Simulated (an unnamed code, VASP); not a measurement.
CaO2 at 8 levels of theory: results, times and hardware

The system is a crystal of composition CaO2.

Cell: 3 atoms, space group I4/mmm, edges of 4.084 Å, angles of 132.8°, 132.8° and 68.9°, 11.99 Å³ per atom. Single points, run with the unnamed code. Settings: no spin polarisation.

Method    Basis        k mesh    Gap (eV)  Pressure (GPa)  Largest force (eV/Å)  Wall time  Hardware                    Notes
PBE       PAW, 420 eV  10×10×10  3.04      3.7             0.183                 1.9 s      2 threads, Arm Neoverse V2  also forces, stress and bands on a path
r²SCAN    PAW, 500 eV  10×10×10  3.66      0.0             0.000                 3.8 s      2 threads, Arm Neoverse V2  also forces, stress and bands on a path
HSE06     PAW, 420 eV  6×6×6     5.05      −0.2            0.640                 8.4 s      4 threads, Arm Neoverse V2  also forces, stress and fields on a grid
PBE0      PAW, 420 eV  8×8×8     5.81      −0.4            0.637                 84 s       2 threads, Arm Neoverse V2  also forces, stress and bands on a path
G₀W₀@PBE  PAW, 420 eV  6×6×6     5.78      –               –                     9.5 min    2 threads, Arm Neoverse V2  266 empty bands; screening to 220 eV; contour deformation

No ratio to PBE is drawn for the higher levels, since the runs differ in hardware or settings. The 5.78 eV of G₀W₀@PBE is a quasiparticle gap; its starting point has 3.03 eV.

Another cell: 3 atoms, space group I4/mmm, edges of 4.081 Å, angles of 132.6°, 132.6° and 69.3°, 12.04 Å³ per atom. Single points, run with VASP 6.6.1. Settings: no spin polarisation.

Method           Basis                         k mesh  Gap (eV)  Lowest direct exciton (eV)  Largest force (eV/Å)  Hardware                                                 Notes
PBE              PAW (Ca_sv_GW, O_GW), 450 eV  6×6×6   2.90      –                           0.038                 1 MPI rank, Intel Xeon Platinum 8488C (Sapphire Rapids)  also forces and stress
G₀W₀@PBE         PAW (Ca_sv_GW, O_GW), 500 eV  5×5×5   5.74      –                           –                     1 MPI rank, Intel Xeon Platinum 8259CL (Cascade Lake)    161 bands; screening to 150 eV; PRECFOCK = Fast
evGW₀@PBEsol     PAW (Ca_sv_GW, O_GW), 450 eV  6×6×6   6.22      –                           –                     1 MPI rank, Intel Xeon 6975P-C (Granite Rapids)          132 bands; screening to 100 eV; 4 iterations; PRECFOCK = Fast
G₀W₀+BSE@PBEsol  PAW (Ca_sv_GW, O_GW), 450 eV  6×6×6   5.56      3.75                        –                     1 MPI rank, Intel Xeon Platinum 8488C (Sapphire Rapids)  93 bands; screening to 100 eV; BSE over 3 filled and 6 empty bands; PRECFOCK = Fast in GW

The 5.74 eV of G₀W₀@PBE is a quasiparticle gap; its starting point has 2.95 eV. The exciton of G₀W₀+BSE@PBEsol is to be compared with that run's direct quasiparticle gap of 5.75 eV.

Starting cell: 3 atoms, space group I4/mmm, edges of 4.084 Å, angles of 132.8°, 132.8° and 68.9°, 11.99 Å³ per atom. Relaxation of cell and atoms, run with the unnamed code. Settings: plane waves to 420 eV with PAW; a 6×6×6 k mesh; no spin polarisation. HSE06 took 97 s on 2 threads of an Arm Neoverse V2. Result: relaxed volume 12.24 Å³/atom, gap 5.02 eV.

Starting cell: 3 atoms, space group I4/mmm, edges of 4.255 Å, angles of 134.7°, 134.7° and 66°, 12.79 Å³ per atom. Relaxations of cell and atoms, computed with the unnamed code. Settings: a 10×10×10 k mesh; no spin polarisation. Each run used 2 threads of an Arm Neoverse V2.

Method  Basis        Relaxed volume (Å³/atom)  Gap (eV)  Wall time
PBEsol  PAW, 420 eV  11.87                     2.99      13 s
r²SCAN  PAW, 500 eV  11.99                     3.66      23 s

No ratio is drawn from the two times, since the runs differ in settings.

Each step of the G₀W₀+BSE@PBEsol run was launched with:
    mpirun -np 1 vasp_std > vasp.out

Times are wall-clock times, each measured once on a shared host, where other jobs can slow it. The times of the unnamed code are those of a development build of December 2026. Gaps are read on the k mesh, which can miss the band edges. The results hold for the settings shown, and need not be converged.
